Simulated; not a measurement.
BSi4H9OClF at 11 levels of theory: results, times and hardware

BSi4H9OClF has 17 atoms, and is taken here as neutral and with spin multiplicity 1. A run at the CCSD(T)/def2-TZVPP level (429 basis functions) finished in 22 s, on one NVIDIA H100 GPU and 4 threads of an AMD EPYC 7R13 (Zen 3). Every run below took under a minute.

Neighbour distances include: Si–Si 2.34 to 2.35 Å, B–Cl 1.75 Å, Si–O 1.69 Å, B–F 1.33 Å. The geometry need not be a minimum. Single points, computed with an electronic-structure code. Hardware for each run: one NVIDIA H100 GPU and 4 threads of an AMD EPYC 7R13 (Zen 3).

Method     Basis                       Energy (hartree)  Correlation energy (hartree)  HOMO–LUMO gap (eV)  Wall time  Notes
LDA        def2-TZVPP (429 functions)  −1816.19416       –                             –                   2.6 s
PBE-D4     def2-TZVPP (429 functions)  −1822.82925       –                             –                   2.5 s
B97M-V     def2-TZVPP (429 functions)  −1823.37531       –                             –                   3.2 s
r²SCAN-D4  def2-TZVPP (429 functions)  −1823.60487       –                             –                   3.0 s
B3LYP-D4   def2-TZVPP (429 functions)  −1823.96921       –                             –                   3.0 s
PBE0-D4    def2-TZVPP (429 functions)  −1822.99215       –                             6.76                2.4 s
ωB97M-V    def2-TZVPP (429 functions)  −1823.64666       –                             –                   3.9 s
B2PLYP     def2-TZVPP (429 functions)  −1823.08340       –                             –                   3.6 s      28 frozen orbitals
MP2        def2-QZVPP (791 functions)  −1821.22130       −1.36250                      –                   8.0 s      28 frozen orbitals
RPA@PBE    def2-TZVPP (429 functions)  −1821.85468       −2.17183                      –                   3.8 s      28 frozen orbitals
CCSD(T)    def2-TZVPP (429 functions)  −1821.20569       −1.40426                      –                   22 s       28 frozen orbitals

No ratio to PBE-D4/def2-TZVPP is drawn for the higher levels, because of different settings or a GPU on a shared host.

The CCSD(T)/def2-TZVPP run was launched with:
    dft run in.yaml --threads 4 --pin off --events-out ev --progress --plain --max-ram 46080MiB --backend cuda --devices 0, --max-vram 37GiB

Times are wall-clock times, each measured once on a host shared with other jobs, which makes it rough. Other jobs may have used the GPU too. The program was a development build of December 2026, and later builds may differ in speed. Unless noted, its times include a search for a lower state from other starts. Results belong to these settings; their convergence is not shown here.
